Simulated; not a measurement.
# Timings for InH3SeOF: r²SCAN, CCSD(T) and more

InH3SeOF (SMILES [OH2+][In]([F])[SeH]) has 7 atoms, and is taken here with a charge of +1 and with spin multiplicity 1. A run at the CCSD(T)/def2-SVP level (101 basis functions) needed 12 s, on 2 threads of an Arm Neoverse V1.

Neighbour distances include: In–Se 2.47 Å, In–F 1.93 Å, In–O 2.24 Å, Se–H 1.48 Å. Single points, run with an electronic-structure code. Settings: core potential. Each one ran with 2 threads of an Arm Neoverse V1.

| Method | Basis | Energy (hartree) | Correlation energy (hartree) | HOMO–LUMO gap (eV) | Wall time | Notes |
| --- | --- | --- | --- | --- | --- | --- |
| PBE0 | def2-TZVPD (220 functions) | −2767.99948 | – | 4.69 | 11 s | also forces |
| MP2 | def2-TZVPP (202 functions) | −2766.06640 | −1.03828 | – | 6.0 s | 15 frozen orbitals |
| CCSD(T) | def2-SVP (101 functions) | −2765.22651 | −0.72977 | – | 12 s | 15 frozen orbitals |

No ratio to PBE0/def2-TZVPD is drawn for MP2/def2-TZVPP or CCSD(T)/def2-SVP, since the runs differ in settings.

Another geometry was used too. Neighbour distances include: In–Se 2.54 Å, In–F 1.98 Å, In–O 2.32 Å, Se–H 1.45 Å. Single point, run with an electronic-structure code. Settings: def2-SVP (101 functions); no search from other starts; core potential. r²SCAN-D4 took 2.6 s on 2 threads of an Arm Neoverse V1. Result: energy −2767.91213 hartree.

The CCSD(T)/def2-SVP run was launched with `dft run input.yaml --threads 2 --pin off --max-ram 4350MiB --events-out events.jsonl --progress --plain --runs-dir runs`.

Each time is the wall time of a single run on a host shared with other jobs, which makes it rough. The program was a development build of December 2026, and later builds may differ in speed. Unless noted, its times include a search for a lower state from other starts. Results belong to these settings; their convergence is not shown here.
